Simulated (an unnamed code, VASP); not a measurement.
# TlF at 6 levels of theory: results, times and hardware

The system is a slab of composition TlF. A run at the HSE06 level (2 atoms, 6×6×1 k mesh) finished in 86 s in the unnamed code, on one NVIDIA H100 GPU and 2 threads of an AMD EPYC 7R13 (Zen 3).

Cell: 2 atoms, edges of 3.901, 3.901 and 24.600 Å, angles of 90°, 90° and 120°. Single points with forces, stress and bands on a path, run with the unnamed code. Settings: no spin polarisation.

| Method | Basis | k mesh | Gap (eV) | Largest force (eV/Å) | Wall time | Hardware | Notes |
| --- | --- | --- | --- | --- | --- | --- | --- |
| PBE | PAW, 420 eV | 12×12×1 | 3.11 | 0.129 | 6.9 s | 2 threads, AMD EPYC 7R13 (Zen 3) |  |
| r²SCAN | PAW, 500 eV | 12×12×1 | 3.63 | 0.002 | 15 s | 2 threads, AMD EPYC 7R13 (Zen 3) |  |
| HF | PAW, 420 eV | 6×6×1 | 8.34 | 0.198 | 90 s | 1 × NVIDIA H100 + 2 threads, AMD EPYC 7R13 (Zen 3) | also fields on a grid |
| HSE06 | PAW, 420 eV | 6×6×1 | 3.99 | 0.005 | 86 s | 1 × NVIDIA H100 + 2 threads, AMD EPYC 7R13 (Zen 3) |  |
| PBE0 | PAW, 420 eV | 6×6×1 | 4.70 | 0.009 | 78 s | 1 × NVIDIA H100 + 2 threads, AMD EPYC 7R13 (Zen 3) |  |

No ratio to PBE is drawn for r²SCAN, HSE06 or PBE0, since the runs differ in hardware or settings. A busy host probably lengthened the runs of HF, HSE06 and PBE0.

Another structure of this composition, at the start: 2 atoms, edges of 4.235, 4.235 and 24.600 Å, angles of 90°, 90° and 120°. Relaxations of the atoms and part of the cell, computed with the unnamed code. Settings: a 6×6×1 k mesh; no spin polarisation. Hardware for each run: one NVIDIA H100 GPU and 2 threads of an AMD EPYC 7R13 (Zen 3).

| Method | Basis | Gap (eV) | Wall time | Notes |
| --- | --- | --- | --- | --- |
| LDA | PAW, 420 eV | 2.97 | 59 s | also fields on a grid |
| r²SCAN | PAW, 500 eV | 3.63 | 35 s |  |

No cost ratio is given, since the runs differ in settings. A busy host probably lengthened the runs of LDA and r²SCAN.

Cell: 2 atoms, edges of 3.901, 3.901 and 24.600 Å, angles of 90°, 90° and 120°. Single points with forces and stress, computed with VASP 6.6.1. Settings: no spin polarisation. Each one ran with 1 MPI rank on an AMD EPYC (Zen 5).

| Method | Basis | k mesh | Gap (eV) | Largest force (eV/Å) | Notes |
| --- | --- | --- | --- | --- | --- |
| PBE | PAW (F, Tl_d), 520 eV | 12×12×1 | 3.10 | 0.135 | also fields on a grid |
| r²SCAN | PAW (F, Tl_d), 580 eV | 6×6×1 | 3.63 | 0.022 |  |
| PBE0 | PAW (F, Tl_d), 520 eV | 6×6×1 | 4.69 | 0.008 |  |

The starting cell is the same as just above. Relaxation of the atoms and part of the cell, run with the unnamed code. Further output: fields on a grid. Settings: plane waves to 420 eV with PAW; a 6×6×1 k mesh; no spin polarisation. HSE06 took 6.4 min on one NVIDIA H100 GPU and 2 threads of an AMD EPYC 7R13 (Zen 3). Result: gap 4.06 eV.

A busy host probably lengthened the run of HSE06.

Each step of the PBE0 (VASP) run was launched with `mpirun -np 1 vasp_std > vasp.out`.

Each time is the wall time of a single run on a shared host, where other jobs can slow it. Other jobs may have used the GPU too. The unnamed code was a development build of December 2026, and later builds may differ in speed. Gaps lie between the cell's highest filled and lowest empty level on the k mesh. The results hold for the settings shown, and need not be converged.
